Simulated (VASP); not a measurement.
# Ti2WO4: results and run times by method

The system is a crystal of composition Ti2WO4. A run at the r²SCAN level (7 atoms, 10×10×4 k mesh) took 12 min in VASP, with 1 MPI rank on an Intel Xeon.

Cell: 7 atoms, space group P-4m2, edges of 3.152, 3.152 and 7.364 Å, angles of 90°, 10.45 Å³ per atom. Single points with forces and stress, run with VASP 6.6.1. Settings: a 10×10×4 k mesh; no spin polarisation.
- PBE (plane waves to 600 eV with PAW (O, Ti_sv, W_sv)): 3.7 min with 1 MPI rank on an AMD EPYC (Zen 5); no gap, pressure 0.5 GPa, largest force 0.105 eV/Å
- r²SCAN (plane waves to 660 eV with PAW (O, Ti_sv, W_sv)): 12 min with 1 MPI rank on an Intel Xeon; no gap, pressure −4.2 GPa, largest force 0.133 eV/Å

No cost ratio is given, since the runs differ in hardware and settings. The time of r²SCAN includes a first step with PBE, which took 3.9 min.

Each step of the r²SCAN run was launched with `mpirun -np 1 vasp_std > vasp.out`.

Each time is the wall time of a single run on a host shared with other jobs, which makes it rough. Results belong to these settings; their convergence is not shown here.
